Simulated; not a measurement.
# What HF and r²SCAN cost for AlSi2H2

AlSi2H2 (SMILES [Al]1[Si][SiH]1.[H]) has 5 atoms, and is taken here as neutral and with spin multiplicity 2. A run at the r²SCAN-D4/def2-SVP level (64 basis functions) finished in 4.2 s, on 1 thread of an Intel Xeon Platinum 8488C (Sapphire Rapids).

Neighbour distances: Si–Si 2.37 Å, Al–Si 2.47 to 2.51 Å, Si–H 1.51 Å. No bond of normal length joins AlSi2H and H, which come within 2.04 Å. Single points, computed with an electronic-structure code. Settings: unrestricted. Each one ran with 1 thread of an Intel Xeon Platinum 8488C (Sapphire Rapids).

| Method | Basis | Energy (hartree) | Wall time | Notes |
| --- | --- | --- | --- | --- |
| r²SCAN-D4 | def2-SVP (64 functions) | −822.11982 | 4.2 s | no search from other starts |
| HF | STO-3G (29 functions) | −811.10417 | 0.48 s |  |

No ratio is drawn from the two times, since the runs differ in settings.

The r²SCAN-D4/def2-SVP run was launched with `dft run input.yaml --threads 1 --pin off --max-ram 2610MiB --events-out events.jsonl --progress --plain --runs-dir runs`.

Each time is the wall time of a single run on a shared host, where other jobs can slow it. The times of the program are those of a development build of December 2026. Unless noted, its times include a search for a lower state from other starts. Results belong to these settings; their convergence is not shown here.
